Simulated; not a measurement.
# How long does PBE0 take for C4H13Al?

C4H13Al has 18 atoms, and is taken here as neutral and with spin multiplicity 1. A geometry optimisation at the PBE0-D4/6-31G* level (105 basis functions) took 85 s, on 2 threads of an Arm Neoverse V2. Every run below took under five minutes.

Neighbour distances at the start: Al–C 1.97 Å, C–C 1.52 Å, Al–H 1.57 Å, C–H 1.10 to 1.11 Å. No bond of normal length joins C2H7Al and C2H6, which come within 1.87 Å. Geometry optimisation, run with an electronic-structure code. Settings: 6-31G* (105 functions). PBE0-D4 took 85 s on 2 threads of an Arm Neoverse V2. Result: energy −402.34558 hartree, dipole 1.28 D.

Neighbour distances at the start: Al–C 1.95 Å, C–C 1.52 Å, Al–H 1.58 Å, C–H 1.11 to 1.12 Å. No bond of normal length joins C2H7Al and C2H6, which come within 1.87 Å. Geometry optimisation, computed with an electronic-structure code. Settings: 6-31G* (105 functions). LDA took 2.3 min on 2 threads of an Intel Xeon at 2.5 GHz (Skylake/Cascade Lake). Result: energy −400.02043 hartree, dipole 1.80 D.

The PBE0-D4 run was launched with `dft run input.yaml --threads 2 --pin off --max-ram 3072MiB --backend cpu --events-out ev --progress --plain --runs-dir out`.

Times are wall-clock times, each measured once on a host shared with other jobs, which makes it rough. The times of the program are those of a development build of December 2026. Unless noted, its times include a search for a lower state from other starts. Results belong to these settings; their convergence is not shown here.
